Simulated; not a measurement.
# How long does r²SCAN take for CsSi4Sb2?

The system is a crystal of composition CsSi4Sb2. A run at the r²SCAN level (7 atoms, 6×6×6 k mesh) finished in 22 s, on 1 thread of an Arm Neoverse V2. Every run below took under five minutes.

Cell: 7 atoms, space group I4/mmm, edges of 6.412 Å, angles of 110.9°, 110.9° and 106.6°, 28.93 Å³ per atom. Single points with forces and stress, run with an electronic-structure code. Settings: a 6×6×6 k mesh; no spin polarisation. Each one ran with 1 thread of an Arm Neoverse V2.

| Method | Basis | Gap (eV) | Pressure (GPa) | Largest force (eV/Å) | Wall time | Notes |
| --- | --- | --- | --- | --- | --- | --- |
| PBE | PAW, 420 eV | none | 0.0 | 0.005 | 93 s | also bands on a path, DOS, Bader charges, populations and fields on a grid |
| r²SCAN | PAW, 500 eV | none | −1.2 | 0.095 | 22 s |  |

No cost ratio is given, since the runs differ in settings.

The r²SCAN run was launched with `dft run input.yaml --threads 1 --pin off --max-ram 2560MiB --backend cpu --events-out ev --progress --plain --runs-dir out`.

Times are wall-clock times, each measured once on a shared host, where other jobs can slow it. The program was a development build of December 2026, and later builds may differ in speed. The results hold for the settings shown, and need not be converged.
